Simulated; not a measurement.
Timings for Mg3O2: PBE, CCSD(T) and more

Mg3O2 has 5 atoms, and is taken here with a charge of +1 and with spin multiplicity 2. A run at the CCSD(T)/def2-SVP level (82 basis functions) needed 15 s, on 4 threads of an Arm Neoverse V2, building on an earlier run. Every run below took under a minute.

Neighbour distances: Mg–Mg 2.67 Å, Mg–O 2.01 Å. Single points, run with an electronic-structure code. Settings: unrestricted; no search from other starts; started from an earlier run. Hardware for each run: 4 threads of an Arm Neoverse V2.

Method     Basis                      Energy (hartree)  Correlation energy (hartree)  Wall time  Notes
PBE-D4     def2-TZVP (158 functions)  −750.10447        –                             2.6 s      also forces
r²SCAN-D4  def2-TZVP (158 functions)  −750.47620        –                             6.0 s
B3LYP-D4   def2-TZVP (158 functions)  −750.67910        –                             3.4 s
PBE0-D4    def2-TZVP (158 functions)  −750.13768        –                             3.5 s
PBE-QIDH   def2-TZVP (158 functions)  −750.00977        –                             4.6 s      5 frozen orbitals
CCSD(T)    def2-SVP (82 functions)    −748.57510        −0.50095                      15 s       5 frozen orbitals

No ratio to PBE-D4/def2-TZVP is drawn for the higher levels, since the runs differ in settings.

The CCSD(T)/def2-SVP run was launched with:
    dft run in.yaml --threads 4 --pin off --events-out ev --progress --plain --max-ram 3916MiB

Each time is the wall time of a single run on a shared host, where other jobs can slow it. The times of the program are those of a development build of December 2026. Results belong to these settings; their convergence is not shown here.
